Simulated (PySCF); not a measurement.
# Timings for HgNH3Cl3: HF and M06-L

HgNH3Cl3 has 8 atoms, and is taken here with a charge of −1 and with spin multiplicity 1. A run at the M06-L level (115 basis functions) needed 8.6 s in PySCF, on 2 threads of an Arm Neoverse V2, building on an earlier run. Every run below took under ten seconds.

Neighbour distances: Hg–Cl 2.48 Å, N–H 1.02 Å. No bond of normal length joins HgCl3 and NH3, which come within 2.55 Å. Single points with forces, run with PySCF 2.14.0. Settings: Hg def2-SVP with ECP60, Cl def2-SVP, N def2-SVP, H def2-SVP (115 functions); density fitting; started from an earlier run. Hardware for each run: 2 threads of an Arm Neoverse V2.

| Method | Energy (hartree) | HOMO–LUMO gap (eV) | Wall time |
| --- | --- | --- | --- |
| M06-L | −1590.45999 | 4.19 | 8.6 s |
| HF | −1586.91061 | 12.43 | 2.8 s |

No ratio is drawn from the two times, because of a start from an earlier run.

The M06-L run was launched with `OMP_NUM_THREADS=2 python run.py`.

Times are wall-clock times, each measured once on a shared host, where other jobs can slow it. The results hold for the settings shown, and need not be converged.
